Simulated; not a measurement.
# What r²SCAN and CCSD(T) cost for C7H7Cl

C7H7Cl (SMILES C=CC1=CC(Cl)C=C1) has 15 atoms, and is taken here as neutral and with spin multiplicity 1. A run at the CCSD(T)/def2-SVP level (151 basis functions) needed 38 s, on 4 threads of an Arm Neoverse V1.

Neighbour distances: C–Cl 1.80 Å, C–C 1.34 to 1.50 Å, C–H 1.09 to 1.10 Å. Single points, computed with an electronic-structure code. Each one ran with 4 threads of an Arm Neoverse V1.

| Method | Basis | Energy (hartree) | Correlation energy (hartree) | Wall time | Notes |
| --- | --- | --- | --- | --- | --- |
| MP2 | def2-TZVPP (357 functions) | −730.00323 | −1.30048 | 12 s | 12 frozen orbitals |
| CCSD(T) | def2-SVP (151 functions) | −729.41023 | −1.16205 | 38 s | 12 frozen orbitals |

No ratio is drawn from the two times, since the runs differ in settings.

Another geometry was used too. Neighbour distances: C–Cl 1.80 Å, C–C 1.33 to 1.50 Å, C–H 1.07 to 1.09 Å. Single point, computed with an electronic-structure code. Settings: def2-SVP (151 functions); no search from other starts. r²SCAN-D4 took 1.9 s on 4 threads of an Arm Neoverse V1. Result: energy −730.56322 hartree.

The CCSD(T)/def2-SVP run was launched with `dft run input.yaml --threads 4 --pin off --max-ram 7830MiB --events-out events.jsonl --progress --plain --runs-dir runs`.

Each time is the wall time of a single run on a shared host, where other jobs can slow it. The times of the program are those of a development build of December 2026. Unless noted, its times include a search for a lower state from other starts. The results hold for the settings shown, and need not be converged.
